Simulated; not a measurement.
# Timings for C8H16N2O: PBE, PBE0 and more

C8H16N2O has 27 atoms, and is taken here with a charge of +1 and with spin multiplicity 2. A run at the PBE0-D4/def2-TZVP level (437 basis functions) took 52 s, on 4 threads of an AMD EPYC 7R43 (Zen 3). Every run below took under five minutes.

Neighbour distances include: C–O 1.46 Å, C–N 1.34 to 1.48 Å, C–C 1.49 to 1.53 Å, O–H 0.98 Å. Single points, computed with an electronic-structure code. Settings: def2-TZVP (437 functions); unrestricted; no search from other starts. Each run used 4 threads of an AMD EPYC 7R43 (Zen 3).
- PBE-D4 (started from an earlier run): 16 s; energy −498.50337 hartree
- PBE0-D4: 52 s; energy −498.54449 hartree
- r²SCANh-D4 (started from an earlier run): 63 s; energy −498.80714 hartree

No ratio to PBE-D4 is drawn for PBE0-D4 or r²SCANh-D4, because of different settings or a start from an earlier run.

The PBE0-D4 run was launched with `dft run in.yaml --threads 4 --pin off --events-out ev --progress --plain --max-ram 6963MiB`.

Each time is the wall time of a single run on a host shared with other jobs, which makes it rough. The program was a development build of December 2026, and later builds may differ in speed. The results hold for the settings shown, and need not be converged.
